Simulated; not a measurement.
# What PBE and CCSD(T) cost for CH4K

CH4K has 6 atoms, and is taken here with a charge of +1 and with spin multiplicity 1. A run at the CCSD(T)/def2-TZVPPD level (141 basis functions) took 8.0 s, on 2 threads of an Arm Neoverse V1.

Neighbour distances: K–C 3.48 Å, C–H 1.09 Å. Single points, run with an electronic-structure code. Each one ran with 2 threads of an Arm Neoverse V1.

| Method | Basis | Energy (hartree) | Correlation energy (hartree) | HOMO–LUMO gap (eV) | Wall time | Notes |
| --- | --- | --- | --- | --- | --- | --- |
| PBE-D4 | def2-TZVPPD (141 functions) | −640.00171 | – | – | 1.3 s |  |
| revPBE-D4 | def2-TZVPPD (141 functions) | −640.18101 | – | – | 1.4 s |  |
| B97M-V | def2-TZVPPD (141 functions) | −640.13335 | – | – | 6.5 s |  |
| r²SCAN-D4 | def2-TZVPPD (141 functions) | −640.22223 | – | – | 2.6 s |  |
| HF | STO-3G (22 functions) | −632.74048 | – | – | 0.10 s |  |
| HSE06-D4 | def2-TZVPPD (141 functions) | −640.05104 | – | – | 1.6 s |  |
| PBE0-D4 | def2-TZVPPD (141 functions) | −640.06247 | – | 9.58 | 1.5 s |  |
| ωB97M-V | def2-TZVPPD (141 functions) | −640.22324 | – | – | 6.5 s |  |
| B2PLYP | def2-TZVPPD (141 functions) | −640.09398 | – | – | 2.6 s | 6 frozen orbitals |
| MP2 | def2-QZVPPD (265 functions) | −639.64824 | −0.40996 | – | 4.9 s | 6 frozen orbitals |
| CCSD(T) | def2-TZVPPD (141 functions) | −639.61557 | −0.39074 | – | 8.0 s | 6 frozen orbitals |

With matching settings and hardware, ωB97M-V/def2-TZVPPD took about 5.0 times as long as PBE-D4/def2-TZVPPD, B2PLYP/def2-TZVPPD about 2.0 times and CCSD(T)/def2-TZVPPD about 6.2 times. No ratio to PBE-D4/def2-TZVPPD is drawn for MP2/def2-QZVPPD, since the runs differ in settings.

The CCSD(T)/def2-TZVPPD run was launched with `dft run in.yaml --threads 2 --pin off --events-out ev --progress --plain --max-ram 5222MiB`.

Each time is the wall time of a single run on a host shared with other jobs, which makes it rough. The program was a development build of December 2026, and later builds may differ in speed. Unless noted, its times include a search for a lower state from other starts. The results hold for the settings shown, and need not be converged.
